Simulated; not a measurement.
# What HF and r²SCAN cost for CH3ClGeSi

CH3ClGeSi has 7 atoms, and is taken here as neutral and with spin multiplicity 1. A run at the r²SCAN-D4/def2-SVP level (97 basis functions) finished in 2.1 s, on 2 threads of an Arm Neoverse V1. Every run below took under ten seconds.

Neighbour distances include: Ge–Cl 2.46 Å, Ge–Si 2.81 Å, Ge–C 2.13 Å, Si–Cl 2.33 Å. Single points, computed with an electronic-structure code. Each one ran with 2 threads of an Arm Neoverse V1.
- r²SCAN-D4 (def2-SVP, 97 functions; no search from other starts): 2.1 s; energy −2865.98656 hartree
- HF (STO-3G, 44 functions): 0.22 s; energy −2831.05782 hartree

No cost ratio is given, since the runs differ in settings.

The r²SCAN-D4/def2-SVP run was launched with `dft run input.yaml --threads 2 --pin off --max-ram 4350MiB --events-out events.jsonl --progress --plain --runs-dir runs`.

Times are wall-clock times, each measured once on a shared host, where other jobs can slow it. The program was a development build of December 2026, and later builds may differ in speed. Unless noted, its times include a search for a lower state from other starts. Results belong to these settings; their convergence is not shown here.
